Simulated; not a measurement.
# What PBE and CCSD(T) cost for H2BrCl

H2BrCl (SMILES Br.Cl) has 4 atoms, and is taken here as neutral and with spin multiplicity 1. A run at the CCSD(T)/def2-TZVPPD level (142 basis functions) finished in 11 s, on 2 threads of an Intel Xeon Platinum 8559C (Emerald Rapids). Every run below took under a minute.

Neighbour distances: Br–H 1.43 Å, Cl–H 1.28 Å. No bond of normal length joins HCl and HBr, which come within 2.52 Å. Single points, computed with an electronic-structure code. Hardware for each run: 2 threads of an Intel Xeon Platinum 8559C (Emerald Rapids).

| Method | Basis | Energy (hartree) | Correlation energy (hartree) | HOMO–LUMO gap (eV) | Wall time | Notes |
| --- | --- | --- | --- | --- | --- | --- |
| PBE-D4 | def2-TZVPPD (142 functions) | −3035.00291 | – | – | 0.85 s |  |
| revPBE-D4 | def2-TZVPPD (142 functions) | −3035.28230 | – | – | 0.85 s |  |
| B97M-V | def2-TZVPPD (142 functions) | −3034.99808 | – | – | 2.7 s |  |
| r²SCAN-D4 | def2-TZVPPD (142 functions) | −3035.53215 | – | – | 1.6 s |  |
| HSE06-D4 | def2-TZVPPD (142 functions) | −3035.12635 | – | – | 1.5 s |  |
| PBE0-D4 | def2-TZVPPD (142 functions) | −3035.13008 | – | 8.05 | 1.4 s |  |
| ωB97M-V | def2-TZVPPD (142 functions) | −3035.40402 | – | – | 3.0 s |  |
| B2PLYP | def2-TZVPPD (142 functions) | −3035.06637 | – | – | 2.2 s | 14 frozen orbitals |
| MP2 | def2-QZVPPD (243 functions) | −3033.99794 | −0.83470 | – | 5.5 s | 14 frozen orbitals |
| CCSD(T) | def2-TZVPPD (142 functions) | −3033.64729 | −0.54554 | – | 11 s | 14 frozen orbitals |

At the same numerical settings on the same kind of machine, ωB97M-V/def2-TZVPPD took about 1.1 times as long as B97M-V/def2-TZVPPD, B2PLYP/def2-TZVPPD about 0.80 times and CCSD(T)/def2-TZVPPD about 3.9 times. A ratio under one can come from fewer iterations or a quieter host. No ratio to B97M-V/def2-TZVPPD is drawn for MP2/def2-QZVPPD, since the runs differ in settings.

The CCSD(T)/def2-TZVPPD run was launched with `dft run in.yaml --threads 2 --pin off --events-out ev --progress --plain --max-ram 5222MiB`.

Each time is the wall time of a single run on a host shared with other jobs, which makes it rough. The program was a development build of December 2026, and later builds may differ in speed. Unless noted, its times include a search for a lower state from other starts. The results hold for the settings shown, and need not be converged.
